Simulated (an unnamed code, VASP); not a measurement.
# What r²SCAN cost for K2TeCl6

The system is a crystal of composition K2TeCl6. A relaxation of cell and atoms at the r²SCAN+rVV10 level (9 atoms, 6×6×6 k mesh) finished in 87 s in the unnamed code, on 4 threads of an Intel Xeon 6975P-C (Granite Rapids).

Starting cell: 9 atoms, space group Immm, edges of 8.339 Å, angles of 145.6°, 128.5° and 63.4°, 28.15 Å³ per atom. Relaxation of cell and atoms, run with the unnamed code. Further output: fields on a grid. Settings: plane waves to 500 eV with PAW; a 6×6×6 k mesh; no spin polarisation. r²SCAN+rVV10 took 87 s on 4 threads of an Intel Xeon 6975P-C (Granite Rapids). Result: relaxed volume 28.04 Å³/atom, gap 1.60 eV.

The cell is the same as at the start above. Single point with forces and stress, run with VASP 6.6.1. Settings: plane waves to 500 eV with PAW (Cl, K_sv, Te); a 6×6×6 k mesh; no spin polarisation; PBEsol with 1 MPI rank on an Intel Xeon. Result: gap 1.42 eV, pressure −0.1 GPa, largest force 0.018 eV/Å.

The r²SCAN+rVV10 run was launched with `dft run input.yaml --threads 4 --pin off --max-ram 4608MiB --backend cpu --events-out ev --progress --plain --runs-dir out`.

Each time is the wall time of a single run on a shared host, where other jobs can slow it. The unnamed code was a development build of December 2026, and later builds may differ in speed. Gaps are read on the k mesh, which can miss the band edges. The results hold for the settings shown, and need not be converged.
